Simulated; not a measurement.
# Zn2Te2: results and run times by method

Zn2Te2 has 4 atoms, and is taken here as neutral and with spin multiplicity 3, which need not be its ground state. A run at the PBE0-D4/def2-TZVP level (196 basis functions) needed 13 s, on 4 threads of an Arm Neoverse V1. Every run below took under a minute.

Neighbour distances: Zn–Te 2.53 Å, Zn–Zn 2.47 Å. Single points, run with an electronic-structure code. Settings: def2-TZVP (196 functions); unrestricted; no search from other starts; core potential. Hardware for each run: 4 threads of an Arm Neoverse V1.

| Method | Energy (hartree) | Wall time | Notes |
| --- | --- | --- | --- |
| PBE-D4 | −4094.36540 | 6.5 s | started from an earlier run |
| r²SCAN-D4 | −4095.08695 | 15 s | started from an earlier run |
| PBE0-D4 | −4094.42586 | 13 s |  |

No ratio to PBE-D4 is drawn for r²SCAN-D4 or PBE0-D4, because of different settings or a start from an earlier run.

The PBE0-D4 run was launched with `dft run in.yaml --threads 4 --pin off --events-out ev --progress --plain --max-ram 3916MiB`.

Each time is the wall time of a single run on a host shared with other jobs, which makes it rough. The program was a development build of December 2026, and later builds may differ in speed. The results hold for the settings shown, and need not be converged.
